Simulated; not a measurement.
# SnBr2F2: results and run times by method

SnBr2F2 has 5 atoms, and is taken here with a charge of +1 and with spin multiplicity 2. A run at the PBE0/def2-TZVPD level (250 basis functions) finished in 96 s, on 2 threads of an Intel Xeon Platinum 8259CL (Cascade Lake). Every run below took under five minutes.

Neighbour distances: Sn–Br 2.44 Å, Sn–F 1.92 Å. Single point, run with an electronic-structure code. Settings: def2-TZVPD (250 functions); unrestricted; core potential. PBE0 took 96 s on 2 threads of an Intel Xeon Platinum 8259CL (Cascade Lake). Result: energy −5561.35245 hartree.

Another geometry was used too. Neighbour distances: Sn–Br 2.42 Å, Sn–F 1.89 Å. Single point with forces, run with an electronic-structure code. Settings: def2-TZVP (208 functions); unrestricted; core potential. B97M-V took 4.3 min on 4 threads of an Arm Neoverse V1. Result: energy −5561.14565 hartree.

The PBE0/def2-TZVPD run was launched with `dft run input.yaml --threads 2 --pin off --max-ram 5220MiB --events-out events.jsonl --progress --plain --runs-dir runs`.

Each time is the wall time of a single run on a host shared with other jobs, which makes it rough. The times of the program are those of a development build of December 2026. Unless noted, its times include a search for a lower state from other starts. Results belong to these settings; their convergence is not shown here.
